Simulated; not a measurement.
# Cs2AuBiI6: results and run times by method

The system is a crystal of composition Cs2AuBiI6. A run at the r²SCAN level (10 atoms, 4×4×4 k mesh) needed 1.8 min, on 2 threads of an Intel Xeon at 2.5 GHz (Skylake/Cascade Lake).

Cell: 10 atoms, space group Fm-3m, edges of 8.624 Å, angles of 60°, 45.35 Å³ per atom. Single points with forces, stress, Bader charges and fields on a grid, run with an electronic-structure code. Settings: plane waves to 500 eV with PAW; a 4×4×4 k mesh; no spin polarisation. Each one ran with 2 threads of an Intel Xeon at 2.5 GHz (Skylake/Cascade Lake).
- PBE: 91 s; no gap, pressure −0.1 GPa, largest force 0.025 eV/Å
- r²SCAN: 1.8 min; gap 0.07 eV, pressure −0.6 GPa, largest force 0.031 eV/Å

No cost ratio is given, since the runs differ in settings.

The r²SCAN run was launched with `dft run input.yaml --threads 2 --pin off --max-ram 4096MiB --backend cpu --events-out ev --progress --plain --runs-dir out`.

Times are wall-clock times, each measured once on a shared host, where other jobs can slow it. The times of the program are those of a development build of December 2026. Gaps are read on the k mesh, which can miss the band edges. The results hold for the settings shown, and need not be converged.
